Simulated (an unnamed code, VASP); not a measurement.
# SrCd at 2 levels of theory: results, times and hardware

The system is a crystal of composition SrCd. A relaxation of cell and atoms at the r²SCAN level (2 atoms, 7×7×7 k mesh) took 4.0 min in VASP, with 1 MPI rank on an Intel Xeon Platinum 8488C (Sapphire Rapids).

Starting cell: 2 atoms, space group Fm-3m, edges of 4.603 Å, angles of 60°, 34.49 Å³ per atom. Relaxation of cell and atoms, computed with VASP 6.6.1. Settings: plane waves to 550 eV with PAW (Cd, Sr_sv); a 7×7×7 k mesh; no spin polarisation. r²SCAN took 4.0 min with 1 MPI rank on an Intel Xeon Platinum 8488C (Sapphire Rapids). Result: relaxed volume 39.00 Å³/atom, no gap.

The time of r²SCAN includes a first relaxation with PBE, which took 42 s.

Starting cell: 2 atoms, space group Fm-3m, edges of 4.109 Å, angles of 60°, 24.53 Å³ per atom. Relaxation of cell and atoms, computed with the unnamed code. Settings: plane waves to 420 eV with PAW; a 6×6×6 k mesh; no spin polarisation; PBE. Result: relaxed volume 39.65 Å³/atom, no gap.

Each step of the r²SCAN run was launched with `mpirun -np 1 vasp_std > vasp.out`.

Each time is the wall time of a single run on a shared host, where other jobs can slow it. Results belong to these settings; their convergence is not shown here.
